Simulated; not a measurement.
# How long does CCSD(T) take for Sr3O2?

Sr3O2 has 5 atoms, and is taken here as neutral and with spin multiplicity 1. A run at the CCSD(T)/def2-TZVPP level (182 basis functions) finished in 44 s, on 4 threads of an AMD EPYC 9R45 (Zen 5), building on an earlier run.

Neighbour distances: Sr–Sr 3.34 to 3.97 Å, Sr–O 2.16 to 2.29 Å. Single points, run with an electronic-structure code. Settings: no search from other starts; core potential; started from an earlier run.

| Method | Basis | Energy (hartree) | Correlation energy (hartree) | HOMO–LUMO gap (eV) | Wall time | Hardware | Notes |
| --- | --- | --- | --- | --- | --- | --- | --- |
| PBE-D4 | def2-TZVP (161 functions) | −242.68096 | – | 0.99 | 0.80 s | 4 threads, AMD EPYC 9R45 (Zen 5) |  |
| r²SCAN-D4 | def2-TZVP (161 functions) | −242.79012 | – | 1.09 | 4.1 s | 4 threads, Arm Neoverse V1 |  |
| B3LYP-D4 | def2-TZVP (161 functions) | −242.86214 | – | 1.54 | 1.1 s | 4 threads, AMD EPYC 9R45 (Zen 5) |  |
| PBE0-D4 | def2-TZVP (161 functions) | −242.63483 | – | 1.73 | 1.1 s | 4 threads, AMD EPYC 9R45 (Zen 5) |  |
| ωB97X-V | def2-TZVP (161 functions) | −242.70388 | – | 3.93 | 3.6 s | 4 threads, AMD EPYC 9R45 (Zen 5) |  |
| MP2 | def2-TZVP (161 functions) | −242.01129 | −1.03108 | – | 0.95 s | 4 threads, AMD EPYC 9R45 (Zen 5) | 2 frozen orbitals |
| RPA@PBE | def2-TZVP (161 functions) | −242.42642 | −1.51804 | – | 2.0 s | 4 threads, AMD EPYC 9R45 (Zen 5) | 2 frozen orbitals |
| CCSD(T) | def2-TZVPP (182 functions) | −242.20284 | −1.21725 | – | 44 s | 4 threads, AMD EPYC 9R45 (Zen 5) | 2 frozen orbitals |

No ratio to PBE-D4/def2-TZVP is drawn for the higher levels, because of different hardware or settings or a start from an earlier run.

The CCSD(T)/def2-TZVPP run was launched with `dft run in.yaml --threads 4 --pin off --events-out ev --progress --plain --max-ram 4787MiB`.

Times are wall-clock times, each measured once on a host shared with other jobs, which makes it rough. The times of the program are those of a development build of December 2026. Results belong to these settings; their convergence is not shown here.
